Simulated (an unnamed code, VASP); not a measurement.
# What r²SCAN cost for B18N19

The system is a supercell of composition B18N19. A relaxation of the atoms at the r²SCAN-D3(BJ) level (37 atoms, 2×2×1 k mesh) took 5.4 min in the unnamed code, on 4 threads of an Arm Neoverse V1.

Starting cell: 37 atoms, edges of 7.506, 7.506 and 6.855 Å, angles of 90°, 90° and 120°, 9.04 Å³ per atom. Relaxation of the atoms, computed with the unnamed code. Settings: plane waves to 500 eV with PAW (an earlier set); a 2×2×1 k mesh; spin-polarised. r²SCAN-D3(BJ) took 5.4 min on 4 threads of an Arm Neoverse V1. Result: gap 1.75 eV, net moment 1.00 μB.

Another structure of this composition: 37 atoms, edges of 7.495, 7.495 and 6.636 Å, angles of 90°, 90° and 120°, 8.72 Å³ per atom. Single point with forces, stress and populations, computed with VASP 6.6.1. Settings: plane waves to 520 eV with PAW (B, N); a 2×2×2 k mesh; spin-polarised; PBEsol. Result: gap 0.71 eV, pressure 4.3 GPa, largest force 0.071 eV/Å, net moment 3.00 μB.

A busy host probably lengthened the run of PBEsol.

The r²SCAN-D3(BJ) run was launched with `dft run input.yaml --threads 4 --pin off --max-ram 10240MiB --backend cpu --events-out ev --progress --plain --runs-dir out`.

Times are wall-clock times, each measured once on a host shared with other jobs, which makes it rough. The times of the unnamed code are those of a development build of December 2026. Gaps lie between the cell's highest filled and lowest empty level on the k mesh. The 2×2×1 mesh is coarse, and a denser one would cost more. Results belong to these settings; their convergence is not shown here.
